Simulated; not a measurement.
# What HF and r²SCAN cost for BNH4OCl

BNH4OCl (SMILES O.[NH]BCl) has 8 atoms, and is taken here as neutral and with spin multiplicity 2. A run at the r²SCAN-D4/def2-SVP level (80 basis functions) needed 8.4 s, on 1 thread of an AMD EPYC (Zen 3).

Neighbour distances include: B–Cl 1.81 Å, B–N 1.31 Å, O–H 0.96 Å, N–H 1.00 Å. No bond of normal length joins BNH2Cl and H2O, which come within 2.04 Å. Single points, computed with an electronic-structure code. Settings: unrestricted. Hardware for each run: 1 thread of an AMD EPYC (Zen 3).
- r²SCAN-D4 (def2-SVP, 80 functions; no search from other starts): 8.4 s; energy −617.04754 hartree
- HF (STO-3G, 28 functions): 0.78 s; energy −608.84125 hartree

No ratio is drawn from the two times, since the runs differ in settings.

The r²SCAN-D4/def2-SVP run was launched with `dft run input.yaml --threads 1 --pin off --max-ram 2610MiB --events-out events.jsonl --progress --plain --runs-dir runs`.

Times are wall-clock times, each measured once on a host shared with other jobs, which makes it rough. The program was a development build of December 2026, and later builds may differ in speed. Unless noted, its times include a search for a lower state from other starts. The results hold for the settings shown, and need not be converged.
